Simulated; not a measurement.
# What PBE and MP2 cost for C6H2MoO6

C6H2MoO6 has 15 atoms, and is taken here as neutral and with spin multiplicity 3, which need not be its ground state. A run at the MP2/def2-SVP level (209 basis functions) needed 31 s, on 4 threads of an Intel Xeon at 2.5 GHz, building on an earlier run. Every run below took under five minutes.

Neighbour distances include: Mo–C 1.99 to 2.21 Å, C–O 1.15 to 1.36 Å, C–C 1.64 Å, O–H 0.97 Å. Single points, computed with an electronic-structure code. Settings: unrestricted; no search from other starts. Each run used 4 threads of an Intel Xeon at 2.5 GHz.

| Method | Basis | Energy (hartree) | Correlation energy (hartree) | Wall time | Notes |
| --- | --- | --- | --- | --- | --- |
| PBE-D4 | def2-TZVP (424 functions) | −749.04947 | – | 26 s | core potential; started from an earlier run |
| B97M-V | def2-TZVP (424 functions) | −749.58123 | – | 88 s | core potential; started from an earlier run |
| r²SCAN-D4 | def2-TZVP (424 functions) | −749.42239 | – | 49 s | core potential; started from an earlier run |
| HF | STO-3G (89 functions) | −4604.48056 | – | 13 s |  |
| PBE0-D4 | def2-TZVP (424 functions) | −748.95209 | – | 91 s | core potential; started from an earlier run |
| PBE-QIDH | def2-TZVP (424 functions) | −748.73555 | – | 1.9 min | 12 frozen orbitals; core potential; started from an earlier run |
| MP2 | def2-SVP (209 functions) | −746.75304 | −2.26742 | 31 s | 12 frozen orbitals; core potential; started from an earlier run |

No ratio to PBE-D4/def2-TZVP is drawn for the higher levels, because of different settings or a start from an earlier run.

The MP2/def2-SVP run was launched with `dft run in.yaml --threads 4 --pin off --events-out ev --progress --plain --max-ram 9574MiB`.

Each time is the wall time of a single run on a shared host, where other jobs can slow it. The times of the program are those of a development build of December 2026. Results belong to these settings; their convergence is not shown here.
